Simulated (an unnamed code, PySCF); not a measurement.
# How long does CCSD(T) take for C2H7FSSi?

C2H7FSSi (SMILES CC(F)[SiH2]S) has 12 atoms, and is taken here as neutral and with spin multiplicity 1. A run at the CCSD(T)/def2-SVP level (113 basis functions) finished in 11 s in the unnamed code, on 2 threads of an Intel Xeon at 2.7 GHz.

Neighbour distances include: Si–S 2.16 Å, Si–C 1.92 Å, C–F 1.41 Å, C–C 1.52 Å. Single points, computed with the unnamed code. Each run used 2 threads of an Intel Xeon at 2.7 GHz.

| Method | Basis | Energy (hartree) | Correlation energy (hartree) | Wall time | Notes |
| --- | --- | --- | --- | --- | --- |
| MP2 | def2-TZVPP (275 functions) | −866.73360 | −0.89875 | 8.1 s | 13 frozen orbitals |
| CCSD(T) | def2-SVP (113 functions) | −866.16033 | −0.78085 | 11 s | 13 frozen orbitals |

No ratio is drawn from the two times, since the runs differ in settings.

Another geometry was used too. Neighbour distances include: Si–S 2.15 Å, Si–C 1.92 Å, C–F 1.39 Å, C–C 1.52 Å. NMR calculation, run with PySCF 2.14.0 (with in-house routines). Settings: pcSseg-1 (134 functions); density fitting; continuum solvent, benzene; B97-2. Result: mean C shielding 133.2 ppm, mean H shielding 28.95 ppm, HOMO–LUMO gap 7.62 eV.

Another geometry was used too. Neighbour distances include: Si–S 2.14 Å, Si–C 1.92 Å, C–F 1.40 Å, C–C 1.52 Å. Single point, run with the unnamed code. Settings: def2-SVP (113 functions); no search from other starts. r²SCAN-D4 took 1.7 s on 2 threads of an Intel Xeon at 2.7 GHz. Result: energy −867.47137 hartree.

The CCSD(T)/def2-SVP run was launched with `dft run input.yaml --threads 2 --pin off --max-ram 4350MiB --events-out events.jsonl --progress --plain --runs-dir runs`.

Times are wall-clock times, each measured once on a shared host, where other jobs can slow it. The unnamed code was a development build of December 2026, and later builds may differ in speed. Unless noted, its times include a search for a lower state from other starts. The results hold for the settings shown, and need not be converged.
